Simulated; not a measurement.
GePH7O: results and run times by method

GePH7O has 10 atoms, and is taken here as neutral and with spin multiplicity 1. A run at the CCSD(T)/def2-TZVPP level (219 basis functions) needed 80 s, on 4 threads of an Arm Neoverse V2. Every run below took under five minutes.

Neighbour distances: Ge–P 2.32 Å, Ge–H 1.53 to 1.54 Å, P–H 1.42 Å, O–H 0.96 Å. No bond of normal length joins GePH5 and H2O, which come within 2.62 Å. The geometry need not be a minimum. Single points, computed with an electronic-structure code. Each one ran with 4 threads of an Arm Neoverse V2.

Method     Basis                       Energy (hartree)  Correlation energy (hartree)  HOMO–LUMO gap (eV)  Wall time  Notes
LDA        def2-TZVPP (219 functions)  −2492.80098       –                             –                   0.85 s
PBE-D4     def2-TZVPP (219 functions)  −2497.26882       –                             –                   1.4 s
B97M-V     def2-TZVPP (219 functions)  −2497.33418       –                             –                   6.0 s
r²SCAN-D4  def2-TZVPP (219 functions)  −2497.75558       –                             –                   2.7 s
HF         STO-3G (39 functions)       −2466.55241       –                             –                   0.10 s
B3LYP-D4   def2-TZVPP (219 functions)  −2497.91748       –                             –                   1.9 s
PBE0-D4    def2-TZVPP (219 functions)  −2497.35860       –                             7.71                2.0 s
ωB97M-V    def2-TZVPP (219 functions)  −2497.64460       –                             –                   5.5 s
B2PLYP     def2-TZVPP (219 functions)  −2497.28045       –                             –                   3.4 s      15 frozen orbitals
MP2        def2-QZVPP (426 functions)  −2496.13230       −0.99107                      –                   14 s       15 frozen orbitals
RPA@PBE    def2-TZVPP (219 functions)  −2496.18805       −1.15733                      –                   3.5 s      15 frozen orbitals
CCSD(T)    def2-TZVPP (219 functions)  −2495.84516       −0.76003                      –                   80 s       15 frozen orbitals

With matching settings and hardware, B2PLYP/def2-TZVPP took about 2.5 times as long as PBE-D4/def2-TZVPP, RPA@PBE/def2-TZVPP about 2.6 times and CCSD(T)/def2-TZVPP about 58 times. No ratio to PBE-D4/def2-TZVPP is drawn for MP2/def2-QZVPP, since the runs differ in settings.

The CCSD(T)/def2-TZVPP run was launched with:
    dft run in.yaml --threads 4 --pin off --events-out ev --progress --plain --max-ram 9574MiB

Times are wall-clock times, each measured once on a shared host, where other jobs can slow it. The times of the program are those of a development build of December 2026. Unless noted, its times include a search for a lower state from other starts. Results belong to these settings; their convergence is not shown here.
